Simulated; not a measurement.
# How long does CCSD(T) take for C6H6OSe?

C6H6OSe (SMILES Oc1cccc([SeH])c1) has 14 atoms, and is taken here as neutral and with spin multiplicity 1. A run at the CCSD(T)/def2-SVP level (160 basis functions) needed 78 s, on 4 threads of an Arm Neoverse V1.

Neighbour distances include: C–Se 1.92 Å, C–O 1.36 Å, C–C 1.39 to 1.40 Å, Se–H 1.47 Å. Single points, computed with an electronic-structure code. Each one ran with 4 threads of an Arm Neoverse V1.
- MP2 (def2-TZVPP, 349 functions; 16 frozen orbitals): 17 s; energy −2706.96913 hartree, correlation energy −1.45702 hartree
- CCSD(T) (def2-SVP, 160 functions; 16 frozen orbitals): 78 s; energy −2706.15830 hartree, correlation energy −1.28687 hartree

No ratio is drawn from the two times, since the runs differ in settings.

Another geometry was used too. Neighbour distances include: C–Se 1.92 Å, C–O 1.36 Å, C–C 1.38 to 1.39 Å, Se–H 1.44 Å. Single point, run with an electronic-structure code. Settings: def2-SVP (160 functions); no search from other starts. r²SCAN-D4 took 2.9 s on 4 threads of an Arm Neoverse V1. Result: energy −2708.32810 hartree.

The CCSD(T)/def2-SVP run was launched with `dft run input.yaml --threads 4 --pin off --max-ram 7830MiB --events-out events.jsonl --progress --plain --runs-dir runs`.

Each time is the wall time of a single run on a host shared with other jobs, which makes it rough. The times of the program are those of a development build of December 2026. Unless noted, its times include a search for a lower state from other starts. The results hold for the settings shown, and need not be converged.
